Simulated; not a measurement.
# Timings for Ga20CAs20O: PBE, HSE06 and more

The system is a slab of composition Ga20CAs20O. A run at the HSE06-D3(BJ) level (42 atoms, 3×2×1 k mesh) finished in 1.8 min, on one NVIDIA H100 GPU and 2 threads of an AMD EPYC 7R13 (Zen 3).

Cell: 42 atoms, edges of 7.995, 11.306 and 23.495 Å, angles of 90°. Single points, computed with an electronic-structure code. Settings: a 3×2×1 k mesh; no spin polarisation.
- LDA (plane waves to 420 eV with PAW; also forces): 67 s on 4 threads of an Intel Xeon Platinum 8259CL (Cascade Lake); gap 0.18 eV, largest force 1.574 eV/Å
- PBE (plane waves to 420 eV with PAW; also forces): 67 s on 4 threads of an Intel Xeon Platinum 8259CL (Cascade Lake); gap 0.28 eV, largest force 1.456 eV/Å
- r²SCAN (plane waves to 500 eV with PAW; also forces): 15 s on one NVIDIA H100 GPU and 2 threads of an AMD EPYC 7R13 (Zen 3); gap 0.52 eV, largest force 1.581 eV/Å
- HSE06-D3(BJ) (plane waves to 420 eV with PAW): 1.8 min on one NVIDIA H100 GPU and 2 threads of an AMD EPYC 7R13 (Zen 3); gap 0.89 eV

No ratio to PBE is drawn for r²SCAN or HSE06-D3(BJ), since the runs differ in hardware and settings. From PBE to HSE06-D3(BJ) the gap goes from 0.28 to 0.89 eV. The forces show that the atoms are well away from equilibrium.

Times are wall-clock times, each measured once on a shared host, where other jobs can slow it. Other jobs may have used the GPU too. The times of the program are those of a development build of December 2026. Gaps lie between the cell's highest filled and lowest empty level on the k mesh. Results belong to these settings; their convergence is not shown here.
